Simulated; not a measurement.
# Timings for C3H7NSi: r²SCAN, PBE0 and more

C3H7NSi (SMILES C=C1[SiH2]N1C) has 12 atoms, and is taken here as neutral and with spin multiplicity 1. A run at the PBE0/def2-SVP level (109 basis functions) took 18 s, on 1 thread of an Arm Neoverse V1. Every run below took under five minutes.

Neighbour distances include: Si–N 1.70 Å, Si–C 1.81 Å, C–N 1.39 to 1.43 Å, C–C 1.33 Å. Single points with forces, computed with an electronic-structure code. Hardware for each run: 1 thread of an Arm Neoverse V1.

| Method | Basis | Energy (hartree) | HOMO–LUMO gap (eV) | Dipole (D) | Wall time |
| --- | --- | --- | --- | --- | --- |
| r²SCAN | def2-TZVP (203 functions) | −462.65121 | 3.90 | 1.86 | 69 s |
| HF | def2-TZVP (203 functions) | −461.06322 | 10.55 | 2.04 | 44 s |
| B3LYP | 6-31G* (93 functions) | −462.70505 | 4.93 | 1.68 | 16 s |
| PBE0 | def2-SVP (109 functions) | −462.15747 | 5.63 | 1.76 | 18 s |

No ratio to r²SCAN/def2-TZVP is drawn for B3LYP/6-31G* or PBE0/def2-SVP, since the runs differ in settings.

The PBE0/def2-SVP run was launched with `dft run job.yaml --threads 1 --pin off --max-ram 2610MiB --events-out events.jsonl --progress --plain --runs-dir runs`.

Each time is the wall time of a single run on a host shared with other jobs, which makes it rough. The times of the program are those of a development build of December 2026. Unless noted, its times include a search for a lower state from other starts. The results hold for the settings shown, and need not be converged.
